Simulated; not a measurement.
# How long does CCSD(T) take for C6H6N2O?

C6H6N2O (SMILES C=C1N=C(C=O)C=CN1) has 15 atoms, and is taken here as neutral and with spin multiplicity 1. A run at the CCSD(T)/def2-SVP level (156 basis functions) finished in 51 s, on 2 threads of an AMD EPYC 9R45 (Zen 5). Every run below took under a minute.

Neighbour distances include: C–O 1.21 Å, C–N 1.31 to 1.42 Å, C–C 1.36 to 1.49 Å, N–H 1.01 Å. Single points, computed with an electronic-structure code. Hardware for each run: 2 threads of an AMD EPYC 9R45 (Zen 5).
- MP2 (def2-TZVPP, 363 functions; 9 frozen orbitals): 15 s; energy −416.13213 hartree, correlation energy −1.56293 hartree
- CCSD(T) (def2-SVP, 156 functions; 9 frozen orbitals): 51 s; energy −415.47605 hartree, correlation energy −1.37649 hartree

No cost ratio is given, since the runs differ in settings.

Another geometry was used too. Neighbour distances include: C–O 1.20 Å, C–N 1.29 to 1.42 Å, C–C 1.34 to 1.48 Å, N–H 1.01 Å. Single point, run with an electronic-structure code. Settings: def2-SVP (156 functions); no search from other starts. r²SCAN-D4 took 1.7 s on 2 threads of an AMD EPYC 9R45 (Zen 5). Result: energy −416.39577 hartree, HOMO–LUMO gap 1.73 eV.

The CCSD(T)/def2-SVP run was launched with `dft run input.yaml --threads 2 --pin off --max-ram 5220MiB --events-out events.jsonl --progress --plain --runs-dir runs`.

Times are wall-clock times, each measured once on a shared host, where other jobs can slow it. The times of the program are those of a development build of December 2026. Unless noted, its times include a search for a lower state from other starts. Results belong to these settings; their convergence is not shown here.
